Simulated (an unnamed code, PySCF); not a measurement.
# C5H11N at 4 levels of theory: results, times and hardware

C5H11N (SMILES C=CCCCN) has 17 atoms, and is taken here as neutral and with spin multiplicity 1. A run at the CCSD(T)/def2-SVP level (139 basis functions) needed 70 s in the unnamed code, on 2 threads of an Intel Xeon at 2.5 GHz (Skylake/Cascade Lake).

Neighbour distances: C–N 1.46 Å, C–C 1.34 to 1.54 Å, N–H 1.02 Å, C–H 1.09 to 1.11 Å. Single points, computed with the unnamed code. Each run used 2 threads of an Intel Xeon at 2.5 GHz (Skylake/Cascade Lake).
- MP2 (def2-TZVPP, 340 functions; 6 frozen orbitals): 40 s; energy −251.32756 hartree, correlation energy −1.06793 hartree
- CCSD(T) (def2-SVP, 139 functions; 6 frozen orbitals): 70 s; energy −250.95782 hartree, correlation energy −0.97574 hartree

No cost ratio is given, since the runs differ in settings.

Another geometry was used too. Neighbour distances: C–N 1.45 Å, C–C 1.32 to 1.54 Å, N–H 1.01 Å, C–H 1.08 to 1.10 Å. TDDFT calculation with polarisability, computed with PySCF 2.14.0 (with in-house routines). Settings: def2-SVPD (208 functions); density fitting; PBE0 (6 singlets and 2 triplets). Result: lowest singlet excitation 6.22 eV, HOMO–LUMO gap 7.16 eV.

Another geometry was used too. Neighbour distances: C–N 1.45 Å, C–C 1.32 to 1.54 Å, N–H 1.01 Å, C–H 1.08 to 1.09 Å. Single point, computed with the unnamed code. Settings: def2-SVP (139 functions); no search from other starts. r²SCAN-D4 took 5.4 s on 2 threads of an Intel Xeon at 2.5 GHz (Skylake/Cascade Lake). Result: energy −251.52867 hartree, HOMO–LUMO gap 4.99 eV.

The CCSD(T)/def2-SVP run was launched with `dft run input.yaml --threads 2 --pin off --max-ram 5220MiB --events-out events.jsonl --progress --plain --runs-dir runs`.

Times are wall-clock times, each measured once on a shared host, where other jobs can slow it. The unnamed code was a development build of December 2026, and later builds may differ in speed. Unless noted, its times include a search for a lower state from other starts. The results hold for the settings shown, and need not be converged.
